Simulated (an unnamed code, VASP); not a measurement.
# Cs2BaS2 at 2 levels of theory: results, times and hardware

The system is a crystal of composition Cs2BaS2. A relaxation of cell and atoms at the r²SCAN+rVV10 level (5 atoms, 6×6×6 k mesh) needed 66 min in VASP, with 1 MPI rank on an Intel Xeon.

Starting cell: 5 atoms, space group I4/mmm, edges of 6.705 Å, angles of 126.4°, 126.4° and 79.2°, 37.76 Å³ per atom. Relaxation of cell and atoms, run with VASP 6.6.1. Settings: plane waves to 550 eV with PAW (Ba_sv, Cs_sv, S); a 6×6×6 k mesh; no spin polarisation. r²SCAN+rVV10 took 66 min with 1 MPI rank on an Intel Xeon. Result: relaxed volume 39.38 Å³/atom, gap 1.64 eV.

The time of r²SCAN+rVV10 includes a first relaxation with PBE, which took 8.5 min.

Starting cell: 5 atoms, space group I4/mmm, edges of 8.843 Å, angles of 147.2°, 147.2° and 47.1°, 40.43 Å³ per atom. Relaxation of cell and atoms, computed with the unnamed code. Settings: plane waves to 420 eV with PAW; a 6×6×6 k mesh; no spin polarisation; PBEsol. Result: relaxed volume 47.86 Å³/atom, no gap.

Each step of the r²SCAN+rVV10 run was launched with `mpirun -np 1 vasp_std > vasp.out`.

Times are wall-clock times, each measured once on a host shared with other jobs, which makes it rough. Gaps are read on the k mesh, which can miss the band edges. The results hold for the settings shown, and need not be converged.
